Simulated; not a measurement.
C5H12AsCu: results and run times by method

C5H12AsCu has 19 atoms, and is taken here with a charge of +1 and with spin multiplicity 2. A run at the PBE0-D4/def2-TZVP level (320 basis functions) took 11 s, on 4 threads of an AMD EPYC 9R45 (Zen 5). Every run below took under a minute.

Neighbour distances include: Cu–As 2.31 Å, C–As 1.96 Å, Cu–C 1.90 Å, C–C 1.35 Å. Single points, run with an electronic-structure code. Settings: def2-TZVP (320 functions); unrestricted; no search from other starts. Each one ran with 4 threads of an AMD EPYC 9R45 (Zen 5).

Method     Energy (hartree)  Wall time  Notes
PBE-D4     −4073.10645       4.2 s      started from an earlier run
r²SCAN-D4  −4073.80919       8.0 s      started from an earlier run
PBE0-D4    −4073.19179       11 s

No ratio to PBE-D4 is drawn for r²SCAN-D4 or PBE0-D4, because of different settings or a start from an earlier run.

The PBE0-D4 run was launched with:
    dft run in.yaml --threads 4 --pin off --events-out ev --progress --plain --max-ram 4787MiB

Times are wall-clock times, each measured once on a host shared with other jobs, which makes it rough. The times of the program are those of a development build of December 2026. The results hold for the settings shown, and need not be converged.
